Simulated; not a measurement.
# How long does r²SCAN take for CHNaO?

CHNaO (SMILES [CH+]1[O][Na-]1) has 4 atoms, and is taken here as neutral and with spin multiplicity 3, which need not be its ground state. A run at the r²SCAN-D4/def2-SVP level (48 basis functions) finished in 1.2 s, on 1 thread of an Intel Xeon 6975P-C (Granite Rapids). Every run below took under ten seconds.

Neighbour distances: Na–O 2.04 Å, Na–C 2.43 Å, C–O 1.25 Å, C–H 1.09 Å. Single points, run with an electronic-structure code. Settings: unrestricted. Hardware for each run: 1 thread of an Intel Xeon 6975P-C (Granite Rapids).

| Method | Basis | Energy (hartree) | Wall time | Notes |
| --- | --- | --- | --- | --- |
| r²SCAN-D4 | def2-SVP (48 functions) | −275.89652 | 1.2 s | no search from other starts |
| HF | STO-3G (20 functions) | −271.56447 | 0.08 s |  |

No ratio is drawn from the two times, since the runs differ in settings.

The r²SCAN-D4/def2-SVP run was launched with `dft run input.yaml --threads 1 --pin off --max-ram 2610MiB --events-out events.jsonl --progress --plain --runs-dir runs`.

Times are wall-clock times, each measured once on a shared host, where other jobs can slow it. The times of the program are those of a development build of December 2026. Unless noted, its times include a search for a lower state from other starts. The results hold for the settings shown, and need not be converged.
